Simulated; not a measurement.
# Timings for TaF5: PBE and r²SCAN

The system is a crystal of composition TaF5. A run at the r²SCAN level (12 atoms, 6×6×4 k mesh) needed 15 s, on 1 thread of an Intel Xeon 6975P-C (Granite Rapids). Every run below took under a minute.

Cell: 12 atoms, space group P6_3/mmc, edges of 6.247, 6.247 and 7.368 Å, angles of 90°, 90° and 120°, 20.75 Å³ per atom. Single points with forces and stress, computed with an electronic-structure code. Settings: no spin polarisation. Hardware for each run: 1 thread of an Intel Xeon 6975P-C (Granite Rapids).
- PBE (plane waves to 420 eV with PAW; 3×3×2 mesh): 2.5 s; gap 6.58 eV, pressure 0.0 GPa, largest force 0.001 eV/Å
- r²SCAN (plane waves to 500 eV with PAW; 6×6×4 mesh): 15 s; gap 7.12 eV, pressure −2.6 GPa, largest force 0.527 eV/Å

No cost ratio is given, since the runs differ in settings.

The r²SCAN run was launched with `dft run input.yaml --threads 1 --pin off --max-ram 2560MiB --backend cpu --events-out ev --progress --plain --runs-dir out`.

Times are wall-clock times, each measured once on a host shared with other jobs, which makes it rough. The program was a development build of December 2026, and later builds may differ in speed. Gaps are read on the k mesh, which can miss the band edges. The results hold for the settings shown, and need not be converged.
